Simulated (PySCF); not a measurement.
# C4H8O3Si: results and run times by method

C4H8O3Si (SMILES C=CO[SiH]1OCCO1) has 16 atoms, and is taken here as neutral and with spin multiplicity 1. An NMR calculation at the PBE0/pcSseg-1 level (183 basis functions) needed 28 s in PySCF, on 1 thread of an Arm Neoverse V2.

Neighbour distances include: Si–O 1.61 to 1.64 Å, C–O 1.34 to 1.40 Å, C–C 1.32 to 1.55 Å, Si–H 1.46 Å. NMR calculations, run with PySCF 2.14.0 (with in-house routines). Settings: density fitting. Hardware for each run: 1 thread of an Arm Neoverse V2.
- LC-ωPBE (MINI, 52 functions): 8.6 s; mean C shielding 142.5 ppm, mean H shielding 26.74 ppm, HOMO–LUMO gap 12.82 eV
- PBE0 (pcSseg-1, 183 functions; also field gradients and fields on a grid): 28 s; mean C shielding 91.6 ppm, mean H shielding 27.07 ppm, HOMO–LUMO gap 7.70 eV

No cost ratio is given, since the runs differ in settings.

Times are wall-clock times, each measured once on a host shared with other jobs, which makes it rough. Results belong to these settings; their convergence is not shown here.
